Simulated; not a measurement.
# The cost of calculations on BSiNH8O3

BSiNH8O3 (SMILES O[BH2-][NH2+][SiH](O)O) has 14 atoms, and is taken here as neutral and with spin multiplicity 1. A run at the r²SCAN-D4/def2-SVP level (128 basis functions) needed 1.3 s, on 2 threads of an Intel Xeon 6975P-C (Granite Rapids). Every run below took under ten seconds.

Neighbour distances include: Si–O 1.61 to 1.62 Å, Si–N 1.77 Å, B–O 1.41 Å, B–N 1.78 Å. Single points, computed with an electronic-structure code. Each one ran with 2 threads of an Intel Xeon 6975P-C (Granite Rapids).

| Method | Basis | Energy (hartree) | HOMO–LUMO gap (eV) | Wall time | Notes |
| --- | --- | --- | --- | --- | --- |
| r²SCAN-D4 | def2-SVP (128 functions) | −599.22260 | 7.09 | 1.3 s | no search from other starts |
| HF | STO-3G (42 functions) | −589.99429 | – | 0.16 s |  |

No ratio is drawn from the two times, since the runs differ in settings.

The r²SCAN-D4/def2-SVP run was launched with `dft run input.yaml --threads 2 --pin off --max-ram 6090MiB --events-out events.jsonl --progress --plain --runs-dir runs`.

Times are wall-clock times, each measured once on a host shared with other jobs, which makes it rough. The program was a development build of December 2026, and later builds may differ in speed. Unless noted, its times include a search for a lower state from other starts. The results hold for the settings shown, and need not be converged.
